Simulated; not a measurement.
# Timings for Sr2Te3: PBE, PBE0 and more

Sr2Te3 has 5 atoms, and is taken here with a charge of −1 and with spin multiplicity 2. A run at the PBE0-D4/def2-TZVPD level (243 basis functions) finished in 42 s, on 4 threads of an Arm Neoverse V1. Every run below took under five minutes.

Neighbour distances: Te–Te 2.86 Å, Sr–Te 3.05 to 3.25 Å, Sr–Sr 3.76 Å. Single points, run with an electronic-structure code. Settings: def2-TZVPD (243 functions); unrestricted; no search from other starts; core potential. Hardware for each run: 4 threads of an Arm Neoverse V1.
- PBE-D4 (started from an earlier run): 20 s; energy −865.80375 hartree
- r²SCAN-D4 (started from an earlier run): 65 s; energy −866.16355 hartree
- PBE0-D4: 42 s; energy −865.84573 hartree

No ratio to PBE-D4 is drawn for r²SCAN-D4 or PBE0-D4, because of different settings or a start from an earlier run. The highest filled level lies above zero in at least one run, where the extra charge is then held only by the finite basis.

The PBE0-D4 run was launched with `dft run in.yaml --threads 4 --pin off --events-out ev --progress --plain --max-ram 4787MiB`.

Times are wall-clock times, each measured once on a host shared with other jobs, which makes it rough. The times of the program are those of a development build of December 2026. The results hold for the settings shown, and need not be converged.
